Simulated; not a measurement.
# How long does CCSD(T) take for CH4AlPSi?

CH4AlPSi has 8 atoms, and is taken here as neutral and with spin multiplicity 1. A run at the CCSD(T)/def2-SVP level (88 basis functions) took 2.4 s, on 1 thread of an Intel Xeon 6975P-C (Granite Rapids). Every run below took under ten seconds.

Neighbour distances include: Si–P 2.10 Å, Al–P 2.33 Å, Al–Si 2.59 Å, Si–C 1.87 Å. Single points, run with an electronic-structure code. Hardware for each run: 1 thread of an Intel Xeon 6975P-C (Granite Rapids).

| Method | Basis | Energy (hartree) | Correlation energy (hartree) | HOMO–LUMO gap (eV) | Dipole (D) | Wall time | Notes |
| --- | --- | --- | --- | --- | --- | --- | --- |
| PBE0 | def2-TZVPD (202 functions) | −913.41210 | – | 4.80 | 2.46 | 6.9 s | also forces |
| MP2 | def2-TZVPP (213 functions) | −912.32167 | −0.50580 | – | – | 5.1 s | 16 frozen orbitals |
| CCSD(T) | def2-SVP (88 functions) | −911.93369 | −0.46726 | – | – | 2.4 s | 16 frozen orbitals |

No ratio to PBE0/def2-TZVPD is drawn for MP2/def2-TZVPP or CCSD(T)/def2-SVP, since the runs differ in settings.

Another geometry was used too. Neighbour distances include: Si–P 2.14 Å, Al–P 2.33 Å, Al–Si 2.60 Å, Si–C 1.91 Å. Single point, run with an electronic-structure code. Settings: def2-SVP (88 functions); no search from other starts. r²SCAN-D4 took 1.4 s on 1 thread of an Intel Xeon 6975P-C (Granite Rapids). Result: energy −913.37384 hartree.

The CCSD(T)/def2-SVP run was launched with `dft run input.yaml --threads 1 --pin off --max-ram 2610MiB --events-out events.jsonl --progress --plain --runs-dir runs`.

Times are wall-clock times, each measured once on a host shared with other jobs, which makes it rough. The times of the program are those of a development build of December 2026. Unless noted, its times include a search for a lower state from other starts. The results hold for the settings shown, and need not be converged.
